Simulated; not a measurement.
# What PBE and RPA@PBE cost for Zn3

Zn3 has 3 atoms, and is taken here as neutral and with spin multiplicity 3, which need not be its ground state. A run at the RPA@PBE/def2-TZVP level (144 basis functions) took 2.3 s, on 4 threads of an AMD EPYC 9B45 (Zen 5), building on an earlier run. Every run below took under a minute.

Neighbour distances: Zn–Zn 2.46 Å. Single points, computed with an electronic-structure code. Settings: def2-TZVP (144 functions); unrestricted; no search from other starts; started from an earlier run. Each run used 4 threads of an AMD EPYC 9B45 (Zen 5).

| Method | Energy (hartree) | Correlation energy (hartree) | Wall time | Notes |
| --- | --- | --- | --- | --- |
| PBE | −5337.33335 | – | 1.8 s |  |
| revPBE | −5337.77716 | – | 2.1 s |  |
| r²SCAN | −5338.07950 | – | 4.8 s |  |
| HF | −5333.35692 | – | 3.8 s |  |
| BHLYP | −5337.99620 | – | 8.5 s |  |
| PBE0 | −5337.37733 | – | 19 s |  |
| ωB97M-V | −5337.82041 | – | 40 s |  |
| RPA@PBE | −5334.78550 | −1.54324 | 2.3 s | 27 frozen orbitals |

No ratio to PBE is drawn for the higher levels, because of a start from an earlier run.

The RPA@PBE run was launched with `dft run in.yaml --threads 4 --pin off --events-out ev --progress --plain --max-ram 3916MiB`.

Times are wall-clock times, each measured once on a shared host, where other jobs can slow it. The program was a development build of December 2026, and later builds may differ in speed. The results hold for the settings shown, and need not be converged.
